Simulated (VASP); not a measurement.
# The cost of calculations on Be2CdS3

The system is a crystal of composition Be2CdS3. A run at the r²SCAN level (12 atoms, 6×6×4 k mesh) took 5.6 min in VASP, with 4 MPI ranks on an Intel Xeon Platinum 8488C (Sapphire Rapids).

Cell: 12 atoms, space group Cmc2_1, edges of 6.380, 6.380 and 5.976 Å, angles of 90°, 90° and 60.1°, 17.57 Å³ per atom. Single points with forces and stress, computed with VASP 6.6.1. Settings: plane waves to 520 eV with PAW (Be, Cd, S); no spin polarisation.

| Method | k mesh | Gap (eV) | Pressure (GPa) | Largest force (eV/Å) | Wall time | Hardware |
| --- | --- | --- | --- | --- | --- | --- |
| PBE | 3×3×3 | 3.07 | 0.0 | 0.009 | 45 s | 1 MPI rank, Intel Xeon Platinum 8259CL (Cascade Lake) |
| PBEsol | 6×6×4 | 2.94 | −2.6 | 0.158 | 52 s | 4 MPI ranks, Intel Xeon 6975P-C (Granite Rapids) |
| r²SCAN | 6×6×4 | 3.57 | −0.8 | 0.097 | 5.6 min | 4 MPI ranks, Intel Xeon Platinum 8488C (Sapphire Rapids) |

No ratio to PBE is drawn for r²SCAN, since the runs differ in hardware and settings. The gap is 0.63 eV wider with r²SCAN than with PBEsol.

The r²SCAN run was launched with `mpirun -np 4 vasp_std > vasp.out`.

Each time is the wall time of a single run on a host shared with other jobs, which makes it rough. Gaps are read on the k mesh, which can miss the band edges. Results belong to these settings; their convergence is not shown here.
